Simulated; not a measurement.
Timings for CH3F2GaO: BLYP, CCSD(T) and more

CH3F2GaO has 8 atoms, and is taken here as neutral and with spin multiplicity 1. A run at the CCSD(T)/def2-TZVPP level (214 basis functions) needed 36 s, on 4 threads of an Intel Xeon 6975P-C (Granite Rapids). Every run below took under a minute.

Neighbour distances include: Ga–F 1.75 to 2.19 Å, Ga–O 1.84 Å, C–F 1.48 Å, C–O 1.34 Å. Single points, run with an electronic-structure code. Hardware for each run: 4 threads of an Intel Xeon 6975P-C (Granite Rapids).

Method        Basis                       Energy (hartree)  Correlation energy (hartree)  HOMO–LUMO gap (eV)  Dipole (D)  Wall time  Notes
BLYP-D4       def2-TZVPP (214 functions)  −2239.91389       –                             5.29                –           0.90 s
revPBE-D4     def2-TZVPP (214 functions)  −2239.64220       –                             5.40                –           0.90 s
B97M-V        def2-TZVPP (214 functions)  −2239.41239       –                             5.94                –           3.7 s
r²SCAN-D4     def2-TZVPP (214 functions)  −2239.72863       –                             6.06                2.23        1.9 s      also forces
CAM-B3LYP-D4  def2-TZVPP (214 functions)  −2239.91465       –                             10.22               –           1.8 s
HSE06-D4      def2-TZVPP (214 functions)  −2239.29369       –                             7.07                –           1.9 s
PBE0-D4       def2-TZVPP (214 functions)  −2239.30795       –                             7.85                –           1.6 s
B2PLYP        def2-TZVPP (214 functions)  −2239.32708       –                             –                   –           2.8 s      13 frozen orbitals
MP2           def2-QZVPP (407 functions)  −2238.31871       −1.45450                      –                   –           9.5 s      13 frozen orbitals
RPA@PBE       def2-TZVPP (214 functions)  −2238.44331       −1.72264                      –                   –           2.4 s      13 frozen orbitals
CCSD(T)       def2-TZVPP (214 functions)  −2237.98399       −1.17511                      –                   –           36 s       13 frozen orbitals

At the same numerical settings on the same kind of machine, B2PLYP/def2-TZVPP took about 0.77 times as long as B97M-V/def2-TZVPP, RPA@PBE/def2-TZVPP about 0.66 times and CCSD(T)/def2-TZVPP about 9.8 times. A ratio under one can come from fewer iterations or a quieter host. No ratio to B97M-V/def2-TZVPP is drawn for MP2/def2-QZVPP, since the runs differ in settings.

The CCSD(T)/def2-TZVPP run was launched with:
    dft run in.yaml --threads 4 --pin off --events-out ev --progress --plain --max-ram 10444MiB

Each time is the wall time of a single run on a shared host, where other jobs can slow it. The program was a development build of December 2026, and later builds may differ in speed. Unless noted, its times include a search for a lower state from other starts. The results hold for the settings shown, and need not be converged.
